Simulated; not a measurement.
# What RPBE and B97M-V cost for B2N2H6F2

B2N2H6F2 has 12 atoms, and is taken here with a charge of +1 and with spin multiplicity 2. A run at the B97M-V/cc-pVTZ level (264 basis functions) finished in 73 s, on 4 threads of an Arm Neoverse V1.

Neighbour distances: B–F 1.38 Å, B–N 1.60 Å, N–H 1.01 to 1.02 Å, B–H 1.21 Å. Single points with forces, run with an electronic-structure code. Settings: unrestricted. Hardware for each run: 4 threads of an Arm Neoverse V1.
- RPBE (def2-TZVPD, 282 functions): 24 s; energy −362.48648 hartree
- B97M-V (cc-pVTZ, 264 functions; scalar-relativistic): 73 s; energy −362.64785 hartree

No cost ratio is given, since the runs differ in settings.

The B97M-V/cc-pVTZ run was launched with `dft run in.yaml --threads 4 --pin off --events-out ev --progress --plain --max-ram 10444MiB`.

Each time is the wall time of a single run on a host shared with other jobs, which makes it rough. The times of the program are those of a development build of December 2026. Unless noted, its times include a search for a lower state from other starts. Results belong to these settings; their convergence is not shown here.
